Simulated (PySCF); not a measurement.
# C3H3N2 at 3 levels of theory: results, times and hardware

C3H3N2 has 8 atoms, and is taken here with a charge of +1 and with spin multiplicity 3, which need not be its ground state. A run at the PBE0-D3(BJ)/def2-TZVP level (173 basis functions) needed 11 s in PySCF, on 1 thread of an Arm Neoverse V1.

Neighbour distances include: N–N 1.40 Å, C–N 1.30 Å, C–C 1.43 to 1.45 Å, N–H 1.02 Å. Single points, computed with PySCF 2.14.0 (with in-house routines). Settings: def2-TZVP (173 functions); unrestricted; density fitting. Hardware for each run: 1 thread of an Arm Neoverse V1.

| Method | Energy (hartree) | Wall time |
| --- | --- | --- |
| LDA | −223.31254 | 12 s |
| PBE0-D3(BJ) | −224.99585 | 11 s |
| ωB97X-D3(BJ) | −225.32536 | 14 s |

With matching settings and hardware, PBE0-D3(BJ) took about as long as LDA.

Times are wall-clock times, each measured once on a host shared with other jobs, which makes it rough. Results belong to these settings; their convergence is not shown here.
